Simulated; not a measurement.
# C4H5BFN: results and run times by method

C4H5BFN (SMILES Bn1ccc(F)c1) has 12 atoms, and is taken here as neutral and with spin multiplicity 1. A run at the CCSD(T)/def2-SVP level (123 basis functions) needed 49 s, on 2 threads of an Intel Xeon at 2.5 GHz (Skylake/Cascade Lake). Every run below took under a minute.

Neighbour distances include: C–F 1.33 Å, C–N 1.40 Å, C–C 1.36 to 1.44 Å, B–N 1.42 Å. Single points, computed with an electronic-structure code. Each run used 2 threads of an Intel Xeon at 2.5 GHz (Skylake/Cascade Lake).

| Method | Basis | Energy (hartree) | Correlation energy (hartree) | Wall time | Notes |
| --- | --- | --- | --- | --- | --- |
| MP2 | def2-TZVPP (287 functions) | −334.25387 | −1.17483 | 30 s | 7 frozen orbitals |
| CCSD(T) | def2-SVP (123 functions) | −333.71930 | −1.02287 | 49 s | 7 frozen orbitals |

No cost ratio is given, since the runs differ in settings.

Another geometry was used too. Neighbour distances include: C–F 1.34 Å, C–N 1.38 Å, C–C 1.36 to 1.42 Å, B–N 1.41 Å. Single point, run with an electronic-structure code. Settings: def2-SVP (123 functions); no search from other starts. r²SCAN-D4 took 5.1 s on 2 threads of an Intel Xeon at 2.5 GHz (Skylake/Cascade Lake). Result: energy −334.43978 hartree, HOMO–LUMO gap 3.73 eV.

The CCSD(T)/def2-SVP run was launched with `dft run input.yaml --threads 2 --pin off --max-ram 5220MiB --events-out events.jsonl --progress --plain --runs-dir runs`.

Each time is the wall time of a single run on a shared host, where other jobs can slow it. The program was a development build of December 2026, and later builds may differ in speed. Unless noted, its times include a search for a lower state from other starts. The results hold for the settings shown, and need not be converged.
